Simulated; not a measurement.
# How long does CCSD(T) take for CH4ClFGeOSe?

CH4ClFGeOSe (SMILES C[O][Ge]([F])([Cl])[SeH]) has 10 atoms, and is taken here as neutral and with spin multiplicity 1. A run at the CCSD(T)/def2-TZVPP level (287 basis functions) finished in 13 s, on one NVIDIA H100 GPU and 2 threads of an AMD EPYC 7R13 (Zen 3). Every run below took under a minute.

Neighbour distances include: Ge–Se 2.31 Å, Ge–Cl 2.13 Å, Ge–F 1.73 Å, Ge–O 1.75 Å. Single points, run with an electronic-structure code. Each one ran with one NVIDIA H100 GPU and 2 threads of an AMD EPYC 7R13 (Zen 3).

| Method | Basis | Energy (hartree) | Correlation energy (hartree) | HOMO–LUMO gap (eV) | Dipole (D) | Wall time | Notes |
| --- | --- | --- | --- | --- | --- | --- | --- |
| PBE-D4 | def2-TZVPP (287 functions) | −5153.49610 | – | 4.35 | 1.52 | 2.6 s | also forces |
| r²SCAN-D4 | def2-TZVPP (287 functions) | −5154.43276 | – | 4.92 | 1.58 | 2.8 s | also forces |
| B3LYP-D4 | def2-TZVPP (287 functions) | −5154.68977 | – | 5.97 | 1.52 | 4.9 s | also forces |
| PBE0-D4 | def2-TZVPP (287 functions) | −5153.66674 | – | 6.55 | – | 3.1 s |  |
| ωB97X-V | def2-TZVPP (287 functions) | −5154.03024 | – | 11.07 | – | 7.0 s |  |
| B2PLYP | def2-TZVPP (287 functions) | −5153.56719 | – | – | – | 5.5 s | 26 frozen orbitals |
| MP2 | def2-QZVPP (539 functions) | −5151.57371 | −2.00663 | – | – | 7.0 s | 26 frozen orbitals |
| CCSD(T) | def2-TZVPP (287 functions) | −5150.90183 | −1.44715 | – | – | 13 s | 26 frozen orbitals |

No ratio to PBE-D4/def2-TZVPP is drawn for the higher levels, because of different settings or a GPU on a shared host.

The CCSD(T)/def2-TZVPP run was launched with `dft run in.yaml --threads 2 --pin off --events-out ev --progress --plain --max-ram 22528MiB --backend cuda --devices 0, --max-vram 18GiB`.

Times are wall-clock times, each measured once on a host shared with other jobs, which makes it rough. Other jobs may have used the GPU too. The times of the program are those of a development build of December 2026. Unless noted, its times include a search for a lower state from other starts. The results hold for the settings shown, and need not be converged.
